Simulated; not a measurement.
# NaMgLaWO6: results and run times by method

The system is a crystal of composition NaMgLaWO6. A run at the r²SCAN level (20 atoms, 4×4×3 k mesh) needed 26 s, on 1 thread of an AMD EPYC 9R45 (Zen 5). Every run below took under a minute.

Cell: 20 atoms, space group C2/m, edges of 5.524, 5.524 and 7.898 Å, angles of 90.1°, 12.05 Å³ per atom. Single points with forces, stress, populations and field gradients, run with an electronic-structure code. Settings: a 4×4×3 k mesh; no spin polarisation. Hardware for each run: 1 thread of an AMD EPYC 9R45 (Zen 5).

| Method | Basis | Gap (eV) | Pressure (GPa) | Largest force (eV/Å) | Wall time | Notes |
| --- | --- | --- | --- | --- | --- | --- |
| PBE | PAW, 420 eV | 3.18 | 3.3 | 0.022 | 13 s | also fields on a grid |
| r²SCAN | PAW, 500 eV | 3.54 | −1.0 | 0.418 | 26 s |  |

No ratio is drawn from the two times, since the runs differ in settings.

The r²SCAN run was launched with `dft run input.yaml --threads 1 --pin off --max-ram 3072MiB --backend cpu --events-out ev --progress --plain --runs-dir out`.

Times are wall-clock times, each measured once on a host shared with other jobs, which makes it rough. The times of the program are those of a development build of December 2026. Gaps are read on the k mesh, which can miss the band edges. The results hold for the settings shown, and need not be converged.
